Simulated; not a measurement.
ZrSiH4OCl4: results and run times by method

ZrSiH4OCl4 has 11 atoms, and is taken here as neutral and with spin multiplicity 1. A run at the CCSD(T)/def2-TZVPP level took 13 s, on one NVIDIA H100 GPU and 2 threads of an AMD EPYC 7R13 (Zen 3). Every run below took under a minute.

Neighbour distances include: Zr–Cl 2.34 to 2.38 Å, Zr–O 2.31 Å, Si–O 1.72 Å, Si–H 1.48 to 1.49 Å. Single points, computed with an electronic-structure code. Settings: def2-TZVPP; core potential.

Method     Energy (hartree)  Dipole (D)  Wall time  Hardware                                            Notes
LDA        −2247.68822       4.75        1.0 s      8 threads, AMD EPYC 9R45 (Zen 5)                    also forces
PBE-D4     −2254.49884       4.72        1.4 s      8 threads, AMD EPYC 9R45 (Zen 5)                    also forces
B97M-V     −2254.91073       4.79        5.1 s      8 threads, AMD EPYC 9R45 (Zen 5)                    also forces
r²SCAN-D4  −2255.31416       4.90        2.5 s      8 threads, AMD EPYC 9R45 (Zen 5)                    also forces
B3LYP-D4   −2255.58612       4.96        3.4 s      8 threads, AMD EPYC 9R45 (Zen 5)                    also forces
PBE0-D4    −2254.65044       4.99        3.4 s      8 threads, AMD EPYC 9R45 (Zen 5)                    also forces
ωB97M-V    −2255.24280       5.06        6.3 s      8 threads, AMD EPYC 9R45 (Zen 5)                    also forces
PBE-QIDH   −2254.16166       –           3.4 s      8 threads, AMD EPYC 9R45 (Zen 5)
MP2        −2252.63657       –           2.4 s      8 threads, AMD EPYC 9R45 (Zen 5)
CCSD(T)    −2252.77700       –           13 s       1 × NVIDIA H100 + 2 threads, AMD EPYC 7R13 (Zen 3)

On like hardware and at like settings, r²SCAN-D4 took about 1.7 times as long as PBE-D4, and ωB97M-V about 4.4 times. No ratio to PBE-D4 is drawn for PBE-QIDH, MP2 or CCSD(T), since the runs differ in hardware or settings.

The MP2 run was launched with:
    dft run input.yaml --threads 8 --pin off --max-ram 18432MiB --backend cpu --events-out ev --progress --plain --runs-dir out

Times are wall-clock times, each measured once on a host shared with other jobs, which makes it rough. Other jobs may have used the GPU too. The program was a development build of December 2026, and later builds may differ in speed. Unless noted, its times include a search for a lower state from other starts. The results hold for the settings shown, and need not be converged.
